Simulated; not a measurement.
Timings for CH9GeN3O: r²SCAN and PBE0

CH9GeN3O (SMILES C[NH][Ge]([NH2])([NH2])[OH]) has 15 atoms, and is taken here as neutral and with spin multiplicity 3, which need not be its ground state. A run at the PBE0/def2-SVPD level (213 basis functions) took 40 s, on 2 threads of an Arm Neoverse V2. Every run below took under a minute.

Neighbour distances include: Ge–O 1.78 Å, Ge–N 1.81 to 1.83 Å, C–N 1.44 Å, O–H 0.96 Å. Single point, run with an electronic-structure code. Settings: def2-SVPD (213 functions); unrestricted. PBE0 took 40 s on 2 threads of an Arm Neoverse V2. Result: energy −2358.85324 hartree.

Another geometry was used too. Neighbour distances include: Ge–O 1.75 Å, Ge–N 1.81 to 1.83 Å, C–N 1.45 Å, O–H 0.95 Å. Single point, computed with an electronic-structure code. Settings: def2-SVP (147 functions); unrestricted; no search from other starts. r²SCAN-D4 took 11 s on 2 threads of an Arm Neoverse V2. Result: energy −2359.22532 hartree.

The PBE0/def2-SVPD run was launched with:
    dft run input.yaml --threads 2 --pin off --max-ram 6090MiB --events-out events.jsonl --progress --plain --runs-dir runs

Times are wall-clock times, each measured once on a host shared with other jobs, which makes it rough. The program was a development build of December 2026, and later builds may differ in speed. Unless noted, its times include a search for a lower state from other starts. The results hold for the settings shown, and need not be converged.
